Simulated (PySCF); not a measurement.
What PW91 and PBE0 cost for C6H10O2

C6H10O2 (SMILES CCCC1COC1=O) has 18 atoms, and is taken here as neutral and with spin multiplicity 1. An NMR calculation at the PBE0/6-311G** level (204 basis functions) finished in 30 s in PySCF, on 1 thread of an Arm Neoverse V1.

Neighbour distances: C–O 1.19 to 1.44 Å, C–C 1.52 to 1.54 Å, C–H 1.09 Å. NMR calculations with field gradients, computed with PySCF 2.14.0 (with in-house routines). Settings: density fitting.

Method  Basis                     Mean C shielding (ppm)  Mean H shielding (ppm)  HOMO–LUMO gap (eV)  Wall time  Hardware                   Notes
PW91    pcSseg-1 (186 functions)  117.0                   29.55                   5.53                64 s       1 thread, Arm Neoverse V2
PBE0    6-311G** (204 functions)  126.8                   29.85                   8.30                30 s       1 thread, Arm Neoverse V1  continuum solvent, acetonitrile

No cost ratio is given, since the runs differ in hardware and settings.

Times are wall-clock times, each measured once on a host shared with other jobs, which makes it rough. Results belong to these settings; their convergence is not shown here.
